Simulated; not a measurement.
# What HF and r²SCAN cost for ZnNHSO

ZnNHSO (SMILES [NH+]1=[S][O][Zn]1) has 5 atoms, and is taken here with a charge of +1 and with spin multiplicity 2. A run at the r²SCAN-D4/def2-SVP level (82 basis functions) needed 6.3 s, on 1 thread of an Arm Neoverse V1.

Neighbour distances include: Zn–O 2.24 Å, Zn–N 2.32 Å, S–O 1.44 Å, N–S 1.53 Å. Single points, run with an electronic-structure code. Settings: unrestricted. Each run used 1 thread of an Arm Neoverse V1.

| Method | Basis | Energy (hartree) | Wall time | Notes |
| --- | --- | --- | --- | --- |
| r²SCAN-D4 | def2-SVP (82 functions) | −2307.23520 | 6.3 s | no search from other starts |
| HF | STO-3G (38 functions) | −2278.51703 | 11 s |  |

No cost ratio is given, since the runs differ in settings. ⟨S²⟩ of the unrestricted determinant reaches 2.56, against 0.75 for a pure spin state.

The r²SCAN-D4/def2-SVP run was launched with `dft run input.yaml --threads 1 --pin off --max-ram 2610MiB --events-out events.jsonl --progress --plain --runs-dir runs`.

Times are wall-clock times, each measured once on a host shared with other jobs, which makes it rough. The program was a development build of December 2026, and later builds may differ in speed. Unless noted, its times include a search for a lower state from other starts. The results hold for the settings shown, and need not be converged.
